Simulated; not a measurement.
# InGa3P4 at 2 levels of theory: results, times and hardware

The system is a periodic cell of composition InGa3P4. A run at the HSE06+SOC level (128 atoms, 1×1×1 k mesh) took 29 min, on one NVIDIA GB300 GPU and 8 threads of an Arm Neoverse V2.

Cell: 128 atoms, space group P1, edges of 15.688 Å, angles of 60°, 21.33 Å³ per atom. Single point with forces, populations and analysis of states, run with an electronic-structure code. Settings: plane waves to 420 eV with PAW; a 1×1×1 k mesh; noncollinear spin. HSE06+SOC took 29 min on one NVIDIA GB300 GPU and 8 threads of an Arm Neoverse V2. Result: gap 2.24 eV, largest force 0.104 eV/Å.

Starting cell: 128 atoms, space group P1, edges of 15.693 Å, angles of 60°, 21.35 Å³ per atom. Relaxation of the atoms and part of the cell, run with an electronic-structure code. Further output: populations. Settings: plane waves to 420 eV with PAW; a 1×1×1 shifted k mesh; no spin polarisation. PBEsol took 16 s on one NVIDIA GB300 GPU and 8 threads of an Arm Neoverse V2. Result: relaxed volume 21.33 Å³/atom, gap 1.78 eV.

The HSE06+SOC run was launched with `dft run in.yaml --threads 8 --pin off --max-ram 118750MiB --runs-dir r --events-out ev --progress --plain --backend cuda --devices 0,`.

Each time is the wall time of a single run on a shared host, where other jobs can slow it. Other jobs may have used the GPU too. The times of the program are those of a development build of December 2026. With spin, its times can include a search for a lower state. Gaps are read on the k mesh, which can miss the band edges. Results belong to these settings; their convergence is not shown here.
